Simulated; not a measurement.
The cost of calculations on Zn32PSe31

The system is a supercell of composition Zn32PSe31 with a charge of −1 per cell. A run at the HSE06 level (64 atoms, 1×1×1 shifted k mesh) finished in 40 s, on one NVIDIA GB200 GPU and 8 threads of an Arm Neoverse V2. Every run below took under a minute.

Cell: 64 atoms, edges of 11.267 Å, angles of 90°, 22.35 Å³ per atom. Single point with forces, populations and analysis of states, computed with an electronic-structure code. Settings: plane waves to 420 eV with PAW; a 1×1×1 shifted k mesh; no spin polarisation; symmetry off. HSE06 took 40 s on one NVIDIA GB200 GPU and 8 threads of an Arm Neoverse V2. Result: gap 3.45 eV, largest force 0.044 eV/Å.

Starting cell: 64 atoms, edges of 11.267 Å, angles of 90°, 22.35 Å³ per atom. Its atoms' positions may differ from those above. Relaxation of the atoms, computed with an electronic-structure code. Further output: populations. Settings: plane waves to 420 eV with PAW; a 1×1×1 shifted k mesh; no spin polarisation; symmetry off. PBEsol took 4.6 s on one NVIDIA GB200 GPU and 8 threads of an Arm Neoverse V2. Result: gap 2.29 eV.

The HSE06 run was launched with:
    dft run in.yaml --threads 8 --pin off --max-ram 118750MiB --runs-dir r --events-out ev --progress --plain --backend cuda --devices 0, --max-vram 170GiB

Times are wall-clock times, each measured once on a shared host, where other jobs can slow it. Other jobs may have used the GPU too. The program was a development build of December 2026, and later builds may differ in speed. Gaps lie between the cell's highest filled and lowest empty level on the k mesh. Results belong to these settings; their convergence is not shown here.
